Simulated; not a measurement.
# C5H5NO2: results and run times by method

C5H5NO2 (SMILES Cc1ncoc1C=O) has 13 atoms, and is taken here as neutral and with spin multiplicity 1. A run at the CCSD(T)/def2-SVP level (137 basis functions) finished in 77 s, on 2 threads of an Intel Xeon at 2.5 GHz (Skylake/Cascade Lake). Every run below took under five minutes.

Neighbour distances: C–O 1.21 to 1.37 Å, C–N 1.30 to 1.38 Å, C–C 1.38 to 1.48 Å, C–H 1.09 to 1.12 Å. Single points, computed with an electronic-structure code. Each run used 2 threads of an Intel Xeon at 2.5 GHz (Skylake/Cascade Lake).
- MP2 (def2-TZVPP, 318 functions; 8 frozen orbitals): 32 s; energy −398.00284 hartree, correlation energy −1.44517 hartree
- CCSD(T) (def2-SVP, 137 functions; 8 frozen orbitals): 77 s; energy −397.35587 hartree, correlation energy −1.25568 hartree

No cost ratio is given, since the runs differ in settings.

Another geometry was used too. Neighbour distances: C–O 1.21 to 1.37 Å, C–N 1.30 to 1.36 Å, C–C 1.39 to 1.48 Å, C–H 1.07 to 1.11 Å. Single point, run with an electronic-structure code. Settings: def2-SVP (137 functions); no search from other starts. r²SCAN-D4 took 3.9 s on 2 threads of an Intel Xeon at 2.5 GHz (Skylake/Cascade Lake). Result: energy −398.21124 hartree, HOMO–LUMO gap 3.56 eV.

The CCSD(T)/def2-SVP run was launched with `dft run input.yaml --threads 2 --pin off --max-ram 5220MiB --events-out events.jsonl --progress --plain --runs-dir runs`.

Each time is the wall time of a single run on a shared host, where other jobs can slow it. The program was a development build of December 2026, and later builds may differ in speed. Unless noted, its times include a search for a lower state from other starts. The results hold for the settings shown, and need not be converged.
